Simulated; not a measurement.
# CrCoSi2 at 2 levels of theory: results, times and hardware

The system is a crystal of composition CrCoSi2. A run at the r²SCAN level (4 atoms, 18×14×10 k mesh) finished in 1.8 min, on 4 threads of an Intel Xeon Platinum 8375C (Ice Lake).

Cell: 4 atoms, space group Amm2, edges of 2.693, 3.395 and 5.255 Å, angles of 90°, 104.8° and 90°, 11.61 Å³ per atom. Single points with forces, stress, bands on a path, DOS, Bader charges, populations and fields on a grid, computed with an electronic-structure code. Settings: an 18×14×10 k mesh; no spin polarisation. Each one ran with 4 threads of an Intel Xeon Platinum 8375C (Ice Lake).

| Method | Basis | Gap (eV) | Pressure (GPa) | Largest force (eV/Å) | Wall time |
| --- | --- | --- | --- | --- | --- |
| PBE | PAW, 420 eV | none | 0.0 | 0.001 | 65 s |
| r²SCAN | PAW, 500 eV | none | −5.9 | 0.045 | 1.8 min |

No ratio is drawn from the two times, since the runs differ in settings.

The r²SCAN run was launched with `dft run input.yaml --threads 4 --pin off --max-ram 8192MiB --backend cpu --events-out ev --progress --plain --runs-dir out`.

Times are wall-clock times, each measured once on a host shared with other jobs, which makes it rough. The program was a development build of December 2026, and later builds may differ in speed. Results belong to these settings; their convergence is not shown here.
